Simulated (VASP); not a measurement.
# What PBE and PBE0 cost for CuSn16Se16

The system is a supercell of composition CuSn16Se16. A run at the PBE0 level (33 atoms, 1×1×1 k mesh) needed 15 min in VASP, with 4 MPI ranks on an AMD EPYC 7R13 (Zen 3).

Cell: 33 atoms, edges of 11.812, 8.416 and 9.117 Å, angles of 90°, 27.46 Å³ per atom. Single points with forces, stress and populations, run with VASP 6.6.1. Settings: plane waves to 520 eV with PAW (Cu, Se, Sn_d); a 1×1×1 k mesh; spin-polarised; total moment held.
- PBE: 8.0 min with 1 MPI rank on an AMD EPYC (Zen 5); pressure 2.1 GPa, largest force 0.041 eV/Å, net moment 1.00 μB
- PBE0 (PRECFOCK = Fast): 15 min with 4 MPI ranks on an AMD EPYC 7R13 (Zen 3); pressure 0.0 GPa, largest force 0.269 eV/Å, net moment 1.00 μB

No cost ratio is given, since the runs differ in hardware and settings. The time of PBE0 includes a first step with PBE, which took 2.7 min.

Each step of the PBE0 run was launched with `mpirun -np 4 vasp_gam > vasp.out`.

Times are wall-clock times, each measured once on a host shared with other jobs, which makes it rough. The 1×1×1 mesh is coarse, and a denser one would cost more. Results belong to these settings; their convergence is not shown here.
